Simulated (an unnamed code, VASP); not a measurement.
# What PBE and r²SCAN cost for FeNiO3

The system is a crystal of composition FeNiO3. A run at the r²SCAN level (10 atoms, 6×6×6 k mesh) took 19 min in VASP, with 1 MPI rank on an Intel Xeon.

Cell: 10 atoms, space group R-3, edges of 4.890, 4.890 and 5.284 Å, angles of 62.4°, 117.6° and 120°, 9.25 Å³ per atom. Single point with forces and stress, run with VASP 6.6.1. Settings: plane waves to 660 eV with PAW (Fe, Ni, O); a 6×6×6 k mesh; no spin polarisation. r²SCAN took 19 min with 1 MPI rank on an Intel Xeon. Result: gap 0.02 eV, pressure 10.3 GPa, largest force 7.642 eV/Å.

The forces show that the atoms are well away from equilibrium. The time of r²SCAN includes a first step with PBE, which took 6.3 min.

Another cell: 10 atoms, space group R-3, edges of 5.056, 5.056 and 5.451 Å, angles of 62.4°, 62.4° and 60°, 10.19 Å³ per atom. Single point with forces, stress, Bader charges, populations and fields on a grid, computed with the unnamed code. Settings: plane waves to 420 eV with PAW; a 6×6×6 k mesh; spin-polarised; PBE. Result: no gap, pressure −10.4 GPa, largest force 0.466 eV/Å, net moment 4.00 μB.

Each step of the r²SCAN run was launched with `mpirun -np 1 vasp_std > vasp.out`.

Times are wall-clock times, each measured once on a host shared with other jobs, which makes it rough. Gaps are read on the k mesh, which can miss the band edges. Results belong to these settings; their convergence is not shown here.
